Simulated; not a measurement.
# AlB2: results and run times by method

AlB2 has 3 atoms, and is taken here with a charge of +1 and with spin multiplicity 3, which need not be its ground state. A run at the PBE0-D4/def2-TZVP level (99 basis functions) needed 0.85 s, on 4 threads of an Arm Neoverse V2. Every run below took under ten seconds.

Neighbour distances: Al–B 2.01 Å, B–B 1.56 Å. Single points, run with an electronic-structure code. Settings: def2-TZVP (99 functions); unrestricted; no search from other starts. Each one ran with 4 threads of an Arm Neoverse V2.
- PBE-D4 (started from an earlier run): 0.65 s; energy −291.41392 hartree
- r²SCAN-D4 (started from an earlier run): 1.6 s; energy −291.56264 hartree
- PBE0-D4: 0.85 s; energy −291.43403 hartree

No ratio to PBE-D4 is drawn for r²SCAN-D4 or PBE0-D4, because of different settings or a start from an earlier run.

The PBE0-D4 run was launched with `dft run in.yaml --threads 4 --pin off --events-out ev --progress --plain --max-ram 3916MiB`.

Each time is the wall time of a single run on a shared host, where other jobs can slow it. The times of the program are those of a development build of December 2026. The results hold for the settings shown, and need not be converged.
